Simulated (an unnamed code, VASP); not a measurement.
# How long does r²SCAN take for WCu2S4?

The system is a crystal of composition WCu2S4. A relaxation of cell and atoms at the r²SCAN level (7 atoms, 4×4×4 k mesh) finished in 64 s in the unnamed code, on 1 thread of an Intel Xeon 6975P-C (Granite Rapids).

Starting cell: 7 atoms, space group I-42m, edges of 5.513, 5.513 and 6.418 Å, angles of 64.6°, 64.6° and 90°, 22.13 Å³ per atom. Relaxation of cell and atoms, computed with the unnamed code. Settings: plane waves to 500 eV with PAW; a 4×4×4 k mesh; no spin polarisation. r²SCAN took 64 s on 1 thread of an Intel Xeon 6975P-C (Granite Rapids). Result: relaxed volume 22.23 Å³/atom, gap 1.73 eV.

Another cell: 7 atoms, space group I-42m, edges of 6.507 Å, angles of 130.7°, 130.7° and 72.2°, 22.09 Å³ per atom. Single point with forces and stress, run with VASP 6.6.1. Settings: plane waves to 520 eV with PAW (Cu, S, W_sv); a 4×4×4 k mesh; no spin polarisation; PBE. Result: gap 1.55 eV, pressure 2.3 GPa, largest force 0.293 eV/Å.

The r²SCAN run was launched with `dft run input.yaml --threads 1 --pin off --max-ram 2560MiB --backend cpu --events-out ev --progress --plain --runs-dir out`.

Times are wall-clock times, each measured once on a host shared with other jobs, which makes it rough. The times of the unnamed code are those of a development build of December 2026. Gaps are read on the k mesh, which can miss the band edges. The results hold for the settings shown, and need not be converged.
